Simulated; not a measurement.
# What PBE and CCSD(T) cost for SiNH3Te

SiNH3Te has 6 atoms, and is taken here as neutral and with spin multiplicity 1. A run at the CCSD(T)/def2-TZVPP level (165 basis functions) needed 57 s, on 2 threads of an Arm Neoverse V2. Every run below took under a minute.

Neighbour distances include: Si–Te 2.50 Å, N–Te 2.05 Å, Si–N 1.68 Å, Te–H 1.69 Å. Single points, run with an electronic-structure code. Settings: def2-TZVPP (165 functions); core potential. Each run used 2 threads of an Arm Neoverse V2.
- PBE-D4: 2.1 s; energy −613.82420 hartree
- r²SCAN-D4: 4.3 s; energy −614.08625 hartree
- B3LYP-D4: 3.4 s; energy −614.15451 hartree
- PBE0-D4: 3.3 s; energy −613.86243 hartree, HOMO–LUMO gap 5.14 eV
- ωB97M-V: 12 s; energy −613.95917 hartree
- CCSD(T) (10 frozen orbitals): 57 s; energy −612.90082 hartree, correlation energy −0.82422 hartree

With matching settings and hardware, r²SCAN-D4 took about 2.0 times as long as PBE-D4, ωB97M-V about 5.4 times and CCSD(T) about 26 times.

The CCSD(T) run was launched with `dft run in.yaml --threads 2 --pin off --events-out ev --progress --plain --max-ram 4352MiB`.

Each time is the wall time of a single run on a host shared with other jobs, which makes it rough. The program was a development build of December 2026, and later builds may differ in speed. Unless noted, its times include a search for a lower state from other starts. The results hold for the settings shown, and need not be converged.
